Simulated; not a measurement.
What PBE and CCSD(T) cost for GeNH7O

GeNH7O has 10 atoms, and is taken here as neutral and with spin multiplicity 1. A run at the CCSD(T)/def2-TZVPP level (208 basis functions) finished in 73 s, on 4 threads of an Arm Neoverse V1. Every run below took under five minutes.

Neighbour distances: Ge–N 1.86 Å, Ge–H 1.53 to 1.54 Å, O–H 0.96 to 0.98 Å, N–H 1.01 Å. No bond of normal length joins GeNH5 and H2O, which come within 1.94 Å. The geometry need not be a minimum. Single points, computed with an electronic-structure code. Each one ran with 4 threads of an Arm Neoverse V1.

Method     Basis                       Energy (hartree)  Correlation energy (hartree)  HOMO–LUMO gap (eV)  Wall time  Notes
LDA        def2-TZVPP (208 functions)  −2207.04781       –                             –                   0.85 s
PBE-D4     def2-TZVPP (208 functions)  −2210.78704       –                             –                   1.2 s
B97M-V     def2-TZVPP (208 functions)  −2210.83591       –                             –                   4.9 s
r²SCAN-D4  def2-TZVPP (208 functions)  −2211.17691       –                             –                   2.6 s
HF         STO-3G (35 functions)       −2183.37789       –                             –                   0.15 s
B3LYP-D4   def2-TZVPP (208 functions)  −2211.32252       –                             –                   1.9 s
PBE0-D4    def2-TZVPP (208 functions)  −2210.84918       –                             7.96                1.8 s
ωB97M-V    def2-TZVPP (208 functions)  −2211.07546       –                             –                   5.5 s
B2PLYP     def2-TZVPP (208 functions)  −2210.79136       –                             –                   3.3 s      11 frozen orbitals
MP2        def2-QZVPP (413 functions)  −2209.92663       −1.05668                      –                   13 s       11 frozen orbitals
RPA@PBE    def2-TZVPP (208 functions)  −2209.98022       −1.20964                      –                   3.5 s      11 frozen orbitals
CCSD(T)    def2-TZVPP (208 functions)  −2209.62787       −0.80723                      –                   73 s       11 frozen orbitals

With matching settings and hardware, B2PLYP/def2-TZVPP took about 2.6 times as long as PBE-D4/def2-TZVPP, RPA@PBE/def2-TZVPP about 2.8 times and CCSD(T)/def2-TZVPP about 58 times. No ratio to PBE-D4/def2-TZVPP is drawn for MP2/def2-QZVPP, since the runs differ in settings.

The CCSD(T)/def2-TZVPP run was launched with:
    dft run in.yaml --threads 4 --pin off --events-out ev --progress --plain --max-ram 9574MiB

Times are wall-clock times, each measured once on a shared host, where other jobs can slow it. The program was a development build of December 2026, and later builds may differ in speed. Unless noted, its times include a search for a lower state from other starts. Results belong to these settings; their convergence is not shown here.
